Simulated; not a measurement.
# How long does CAM-B3LYP take for CH7ClOSi2?

CH7ClOSi2 (SMILES C[SiH2][SiH](O)Cl) has 12 atoms, and is taken here as neutral and with spin multiplicity 3, which need not be its ground state. A run at the CAM-B3LYP-D3(BJ)/6-31G level (71 basis functions) took 12 s, on 4 threads of an Arm Neoverse V2. Every run below took under a minute.

Neighbour distances include: Si–Cl 2.07 Å, Si–Si 2.34 Å, Si–O 1.64 Å, Si–C 1.87 Å. Single points, run with an electronic-structure code. Settings: unrestricted. Each one ran with 4 threads of an Arm Neoverse V2.

| Method | Basis | Energy (hartree) | Wall time |
| --- | --- | --- | --- |
| BLYP | def2-SVPD (174 functions) | −1156.16538 | 27 s |
| CAM-B3LYP-D3(BJ) | 6-31G (71 functions) | −1156.35817 | 12 s |

No cost ratio is given, since the runs differ in settings.

The CAM-B3LYP-D3(BJ)/6-31G run was launched with `dft run in.yaml --threads 4 --pin off --events-out ev --progress --plain --max-ram 10444MiB`.

Times are wall-clock times, each measured once on a shared host, where other jobs can slow it. The times of the program are those of a development build of December 2026. Unless noted, its times include a search for a lower state from other starts. Results belong to these settings; their convergence is not shown here.
